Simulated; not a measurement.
# What r²SCAN and CCSD(T) cost for B4N3H7S

B4N3H7S (SMILES BN1BNBNB1S) has 15 atoms, and is taken here as neutral and with spin multiplicity 1. A run at the CCSD(T)/def2-SVP level (151 basis functions) needed 2.4 min, on 2 threads of an AMD EPYC (Zen 3). Every run below took under five minutes.

Neighbour distances include: B–S 1.82 Å, B–N 1.42 to 1.47 Å, S–H 1.35 Å, N–H 1.01 Å. Single points, computed with an electronic-structure code. Each one ran with 2 threads of an AMD EPYC (Zen 3).

| Method | Basis | Energy (hartree) | Correlation energy (hartree) | Wall time | Notes |
| --- | --- | --- | --- | --- | --- |
| MP2 | def2-TZVPP (357 functions) | −665.28574 | −1.17141 | 78 s | 12 frozen orbitals |
| CCSD(T) | def2-SVP (151 functions) | −664.72925 | −1.04413 | 2.4 min | 12 frozen orbitals |

No ratio is drawn from the two times, since the runs differ in settings.

Another geometry was used too. Neighbour distances include: B–S 1.82 Å, B–N 1.41 to 1.45 Å, S–H 1.33 Å, N–H 1.01 Å. Single point, run with an electronic-structure code. Settings: def2-SVP (151 functions); no search from other starts. r²SCAN-D4 took 9.3 s on 2 threads of an AMD EPYC (Zen 3). Result: energy −665.84626 hartree, HOMO–LUMO gap 4.73 eV.

The CCSD(T)/def2-SVP run was launched with `dft run input.yaml --threads 2 --pin off --max-ram 5220MiB --events-out events.jsonl --progress --plain --runs-dir runs`.

Each time is the wall time of a single run on a shared host, where other jobs can slow it. The times of the program are those of a development build of December 2026. Unless noted, its times include a search for a lower state from other starts. The results hold for the settings shown, and need not be converged.
